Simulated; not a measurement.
# The cost of calculations on CH6NO3V

CH6NO3V has 12 atoms, and is taken here with a charge of +1 and with spin multiplicity 2. A run at the PBE0/def2-SVPD level (191 basis functions) finished in 52 s, on 2 threads of an Arm Neoverse V1.

Neighbour distances include: V–O 1.76 to 1.78 Å, V–N 1.60 Å, C–N 1.41 Å, O–H 0.96 to 0.97 Å. Single point, run with an electronic-structure code. Settings: def2-SVPD (191 functions); unrestricted. PBE0 took 52 s on 2 threads of an Arm Neoverse V1. Result: energy −1265.01933 hartree.

Another geometry was used too. Neighbour distances include: V–O 1.81 to 1.84 Å, V–N 1.60 Å, C–N 1.43 Å, O–H 0.89 to 1.04 Å. No bond of normal length joins CH5NO3V and H, which come within 1.34 Å. The geometry need not be a minimum. Single point with forces, run with an electronic-structure code. Settings: def2-mTZVP (161 functions); unrestricted; density fitting; scalar-relativistic. B97M-V took 35 s on 4 threads of an Arm Neoverse V1. Result: energy −1270.31191 hartree.

The PBE0/def2-SVPD run was launched with `dft run input.yaml --threads 2 --pin off --max-ram 6090MiB --events-out events.jsonl --progress --plain --runs-dir runs`.

Each time is the wall time of a single run on a host shared with other jobs, which makes it rough. The program was a development build of December 2026, and later builds may differ in speed. Unless noted, its times include a search for a lower state from other starts. The results hold for the settings shown, and need not be converged.
